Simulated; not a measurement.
The cost of calculations on CH2CaO

CH2CaO (SMILES [CH2]1[O][Ca]1) has 5 atoms, and is taken here as neutral and with spin multiplicity 1. A run at the CCSD(T)/def2-TZVPP level (126 basis functions) took 12 s, on 2 threads of an Arm Neoverse V1.

Neighbour distances: Ca–O 1.95 Å, Ca–C 2.24 Å, C–O 1.29 Å, C–H 1.10 Å. Single points, computed with an electronic-structure code. Hardware for each run: 2 threads of an Arm Neoverse V1.

Method     Basis                    Energy (hartree)  Wall time  Notes
r²SCAN-D4  def2-SVP (62 functions)  −791.80358        1.2 s      no search from other starts
HF         STO-3G (25 functions)    −782.20274        0.12 s

No cost ratio is given, since the runs differ in settings.

Another geometry was used too. Neighbour distances: Ca–O 2.03 Å, Ca–C 2.45 Å, C–O 1.33 Å, C–H 1.09 Å. Single point, computed with an electronic-structure code. Settings: def2-TZVPP (126 functions). CCSD(T) (7 frozen orbitals) took 12 s on 2 threads of an Arm Neoverse V1. Result: energy −791.31469 hartree, correlation energy −0.68712 hartree.

The CCSD(T)/def2-TZVPP run was launched with:
    dft run input.yaml --threads 2 --pin off --max-ram 4350MiB --events-out events.jsonl --progress --plain --runs-dir runs

Each time is the wall time of a single run on a host shared with other jobs, which makes it rough. The program was a development build of December 2026, and later builds may differ in speed. Unless noted, its times include a search for a lower state from other starts. The results hold for the settings shown, and need not be converged.
